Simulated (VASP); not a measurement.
Zr7CSe16 at 2 levels of theory: results, times and hardware

The system is a supercell of composition Zr7CSe16. A run at the r²SCAN level (24 atoms, 3×3×2 k mesh) finished in 37 min in VASP, with 1 MPI rank on an Intel Xeon 6975P-C (Granite Rapids).

Cell: 24 atoms, edges of 7.622, 7.622 and 12.800 Å, angles of 90°, 90° and 120°, 26.83 Å³ per atom. Single points with forces and stress, run with VASP 6.6.1. Settings: a 3×3×2 k mesh; no spin polarisation. Hardware for each run: 1 MPI rank on an Intel Xeon 6975P-C (Granite Rapids).

Method  Basis                       Gap (eV)  Pressure (GPa)  Largest force (eV/Å)  Wall time  Notes
PBE     PAW (C, Se, Zr_sv), 520 eV  none      −0.5            0.026                 14 min
r²SCAN  PAW (C, Se, Zr_sv), 580 eV  none      −1.1            0.136                 37 min     also field gradients

No ratio is drawn from the two times, since the runs differ in settings. The time of r²SCAN includes a first step with PBE, which took 13 min. A busy host probably lengthened the run of PBE.

Each step of the r²SCAN run was launched with:
    mpirun -np 1 vasp_std > vasp.out

Each time is the wall time of a single run on a shared host, where other jobs can slow it. Results belong to these settings; their convergence is not shown here.
